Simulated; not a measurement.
Timings for C3H12BNO: HF and r²SCAN

C3H12BNO (SMILES [BH3-][NH+](C)COC) has 18 atoms, and is taken here as neutral and with spin multiplicity 1. A run at the r²SCAN-D4/def2-SVP level (144 basis functions) took 1.4 s, on 4 threads of an Arm Neoverse V2.

Neighbour distances include: C–O 1.40 to 1.41 Å, C–N 1.46 Å, B–N 1.65 Å, N–H 1.02 Å. Single points, run with an electronic-structure code. Each run used 4 threads of an Arm Neoverse V2.

Method     Basis                     Energy (hartree)  Wall time  Notes
r²SCAN-D4  def2-SVP (144 functions)  −275.96955        1.4 s      no search from other starts
HF         STO-3G (42 functions)     −271.16366        0.14 s

No cost ratio is given, since the runs differ in settings.

The r²SCAN-D4/def2-SVP run was launched with:
    dft run input.yaml --threads 4 --pin off --max-ram 7830MiB --events-out events.jsonl --progress --plain --runs-dir runs

Each time is the wall time of a single run on a shared host, where other jobs can slow it. The program was a development build of December 2026, and later builds may differ in speed. Unless noted, its times include a search for a lower state from other starts. The results hold for the settings shown, and need not be converged.
